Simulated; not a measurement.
# CH3ClSi: results and run times by method

CH3ClSi has 6 atoms, and is taken here as neutral and with spin multiplicity 1. A run at the CCSD(T)/def2-TZVPP level (157 basis functions) finished in 17 s, on 2 threads of an Arm Neoverse V1.

Neighbour distances include: Si–Cl 2.40 Å, C–Cl 1.82 Å, Si–C 1.92 Å, Si–H 1.52 Å. Single points, computed with an electronic-structure code. Settings: def2-TZVPP (157 functions). Hardware for each run: 2 threads of an Arm Neoverse V1.
- PBE-D4: 1.6 s; energy −789.19193 hartree
- r²SCAN-D4: 3.1 s; energy −789.49293 hartree
- B3LYP-D4: 2.1 s; energy −789.62333 hartree
- PBE0-D4: 2.1 s; energy −789.25879 hartree, HOMO–LUMO gap 4.94 eV
- ωB97M-V: 6.5 s; energy −789.51431 hartree
- CCSD(T) (11 frozen orbitals): 17 s; energy −788.55282 hartree, correlation energy −0.53712 hartree

At the same numerical settings on the same kind of machine, r²SCAN-D4 took about 2.0 times as long as PBE-D4, ωB97M-V about 4.2 times and CCSD(T) about 11 times.

The CCSD(T) run was launched with `dft run in.yaml --threads 2 --pin off --events-out ev --progress --plain --max-ram 4352MiB`.

Each time is the wall time of a single run on a host shared with other jobs, which makes it rough. The program was a development build of December 2026, and later builds may differ in speed. Unless noted, its times include a search for a lower state from other starts. Results belong to these settings; their convergence is not shown here.
